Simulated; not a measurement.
# The cost of calculations on CH5AgFNSi

CH5AgFNSi (SMILES NC[SiH](F)[Ag]) has 10 atoms, and is taken here as neutral and with spin multiplicity 1. A run at the r²SCAN-D4/def2-SVP level (116 basis functions) finished in 2.7 s, on 2 threads of an Arm Neoverse V2.

Neighbour distances include: Ag–Si 2.48 Å, Si–F 1.64 Å, Si–C 1.95 Å, C–N 1.48 Å. Single points, computed with an electronic-structure code. Each run used 2 threads of an Arm Neoverse V2.
- r²SCAN-D4 (def2-SVP, 116 functions; no search from other starts; core potential): 2.7 s; energy −631.89142 hartree
- HF (STO-3G, 56 functions): 1.2 s; energy −5624.21620 hartree

No ratio is drawn from the two times, since the runs differ in settings.

The r²SCAN-D4/def2-SVP run was launched with `dft run input.yaml --threads 2 --pin off --max-ram 4350MiB --events-out events.jsonl --progress --plain --runs-dir runs`.

Times are wall-clock times, each measured once on a host shared with other jobs, which makes it rough. The program was a development build of December 2026, and later builds may differ in speed. Unless noted, its times include a search for a lower state from other starts. Results belong to these settings; their convergence is not shown here.
